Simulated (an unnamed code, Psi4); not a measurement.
How long does CCSD(T) take for AlNH3S?

AlNH3S (SMILES [NH2][Al][SH]) has 6 atoms, and is taken here as neutral and with spin multiplicity 2. A run at the CCSD(T)/def2-SVPD level (95 basis functions) finished in 76 s in the unnamed code, on 1 thread of an Arm Neoverse N1. Every run below took under five minutes.

Neighbour distances: Al–S 2.21 Å, Al–N 1.77 Å, S–H 1.34 Å, N–H 1.01 Å. Single points, computed with the unnamed code. Settings: def2-SVPD (95 functions); unrestricted. Each one ran with 1 thread of an Arm Neoverse N1.

Method   Energy (hartree)  Correlation energy (hartree)  Wall time  Notes
PBE      −696.61164        –                             16 s
revPBE   −696.84693        –                             16 s
r²SCAN   −696.90765        –                             37 s
HF       −695.47108        –                             6.3 s
B3LYP    −697.02831        –                             22 s
PBE0     −696.67261        –                             23 s
MP2      −695.84391        −0.37282                      6.6 s      11 frozen orbitals
CCSD(T)  −695.88828        −0.41720                      76 s       11 frozen orbitals

No ratio to PBE is drawn for the higher levels, because of different settings or searches for a lower state. MP2 gives 89 % of the correlation energy of CCSD(T).

The geometry is the same as above. Single points, computed with Psi4 1.11. Settings: unrestricted.

Method   Basis                              Energy (hartree)  Dipole (D)  Notes
LC-ωPBE  heavy-aug-cc-pVTZ (188 functions)  −696.99508        1.68        density fitting; also forces
B2PLYP   6-311+G** (100 functions)          −696.93681        –           11 frozen orbitals; density fitting for correlation

The CCSD(T)/def2-SVPD run was launched with:
    dft run input.yaml --threads 1 --pin off --max-ram 2610MiB --events-out events.jsonl --progress --plain --runs-dir runs

Each time is the wall time of a single run on a host shared with other jobs, which makes it rough. The times of the unnamed code are those of a development build of December 2026. Unless noted, its times include a search for a lower state from other starts. Results belong to these settings; their convergence is not shown here.
